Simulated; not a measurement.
# CuSn2 at 3 levels of theory: results, times and hardware

CuSn2 has 3 atoms, and is taken here with a charge of +1 and with spin multiplicity 1. A run at the PBE0-D4/def2-TZVP level (145 basis functions) finished in 2.5 s, on 4 threads of an Arm Neoverse V2, building on an earlier run. Every run below took under ten seconds.

Neighbour distances: Sn–Sn 2.71 Å, Cu–Sn 2.57 Å. Single points, computed with an electronic-structure code. Settings: def2-TZVP (145 functions); no search from other starts; core potential; started from an earlier run. Each one ran with 4 threads of an Arm Neoverse V2.
- PBE-D4: 1.6 s; energy −2068.67504 hartree
- r²SCAN-D4: 3.6 s; energy −2069.04879 hartree
- PBE0-D4: 2.5 s; energy −2068.67401 hartree, HOMO–LUMO gap 1.24 eV

No ratio to PBE-D4 is drawn for r²SCAN-D4 or PBE0-D4, because of a start from an earlier run.

The PBE0-D4 run was launched with `dft run in.yaml --threads 4 --pin off --events-out ev --progress --plain --max-ram 3916MiB`.

Times are wall-clock times, each measured once on a host shared with other jobs, which makes it rough. The times of the program are those of a development build of December 2026. The results hold for the settings shown, and need not be converged.
